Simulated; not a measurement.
What PBE and CCSD(T) cost for CHBCl

CHBCl (SMILES [CH]=BCl) has 4 atoms, and is taken here as neutral and with spin multiplicity 2. A run at the CCSD(T)/def2-TZVPP level (118 basis functions) needed 25 s, on 2 threads of an Arm Neoverse V2. Every run below took under five minutes.

Neighbour distances: B–Cl 1.68 Å, B–C 1.35 Å, C–H 1.07 Å. Single points, run with an electronic-structure code. Settings: def2-TZVPP (118 functions); unrestricted. Each run used 2 threads of an Arm Neoverse V2.

Method     Energy (hartree)  Correlation energy (hartree)  Wall time  Notes
PBE-D4     −523.42472        –                             30 s
r²SCAN-D4  −523.63440        –                             77 s
B3LYP-D4   −523.72893        –                             25 s
PBE0-D4    −523.46852        –                             29 s
ωB97M-V    −523.65349        –                             3.1 min
CCSD(T)    −523.05519        −0.45701                      25 s       7 frozen orbitals

No ratio to PBE-D4 is drawn for the higher levels, because of different settings or searches for a lower state.

The CCSD(T) run was launched with:
    dft run in.yaml --threads 2 --pin off --events-out ev --progress --plain --max-ram 4352MiB

Times are wall-clock times, each measured once on a shared host, where other jobs can slow it. The program was a development build of December 2026, and later builds may differ in speed. Unless noted, its times include a search for a lower state from other starts. Results belong to these settings; their convergence is not shown here.
